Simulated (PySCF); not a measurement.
# PrHO2: results and run times by method

PrHO2 has 4 atoms, and is taken here as neutral and with spin multiplicity 1. A run at the B3LYP level (66 basis functions) needed 2.1 s in PySCF, on 2 threads of an Arm Neoverse V1, building on an earlier run.

Neighbour distances: Pr–O 1.89 to 2.15 Å, O–H 0.96 Å. Single points with forces, run with PySCF 2.14.0. Settings: Pr lcecp-1-SVP with ECP48, O def2-SVP, H def2-SVP (66 functions); density fitting; 2 f electrons in the core, outside the multiplicity; started from an earlier run. Hardware for each run: 2 threads of an Arm Neoverse V1.

| Method | Energy (hartree) | HOMO–LUMO gap (eV) | Dipole (D) | Wall time |
| --- | --- | --- | --- | --- |
| BLYP | −183.84011 | 2.41 | 5.44 | 2.4 s |
| B3LYP | −183.89135 | 3.98 | 5.91 | 2.1 s |

No cost ratio is given, because of a start from an earlier run.

The B3LYP run was launched with `OMP_NUM_THREADS=2 python run.py`.

Each time is the wall time of a single run on a host shared with other jobs, which makes it rough. Results belong to these settings; their convergence is not shown here.
